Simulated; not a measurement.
# Timings for BeSiAs2: PBEsol and r²SCAN

The system is a crystal of composition BeSiAs2. A relaxation of cell and atoms at the r²SCAN+rVV10 level (8 atoms, 6×6×6 k mesh) finished in 38 s, on 4 threads of an Arm Neoverse V1.

Starting cell: 8 atoms, space group I4_1/amd, edges of 6.097 Å, angles of 131.3°, 131.3° and 71.3°, 15.64 Å³ per atom. Relaxation of cell and atoms, run with an electronic-structure code. Settings: plane waves to 500 eV with PAW; a 6×6×6 k mesh; no spin polarisation. r²SCAN+rVV10 took 38 s on 4 threads of an Arm Neoverse V1. Result: relaxed volume 15.82 Å³/atom, no gap.

Starting cell: 8 atoms, space group I4_1/amd, edges of 6.599 Å, angles of 132.8°, 132.8° and 68.9°, 18.95 Å³ per atom. Relaxation of cell and atoms, run with an electronic-structure code. Further output: fields on a grid. Settings: plane waves to 420 eV with PAW; a 6×6×6 k mesh; no spin polarisation. PBEsol took 19 s on 4 threads of an Arm Neoverse V1. Result: relaxed volume 15.64 Å³/atom, no gap.

The r²SCAN+rVV10 run was launched with `dft run input.yaml --threads 4 --pin off --max-ram 4608MiB --backend cpu --events-out ev --progress --plain --runs-dir out`.

Times are wall-clock times, each measured once on a host shared with other jobs, which makes it rough. The program was a development build of December 2026, and later builds may differ in speed. The results hold for the settings shown, and need not be converged.
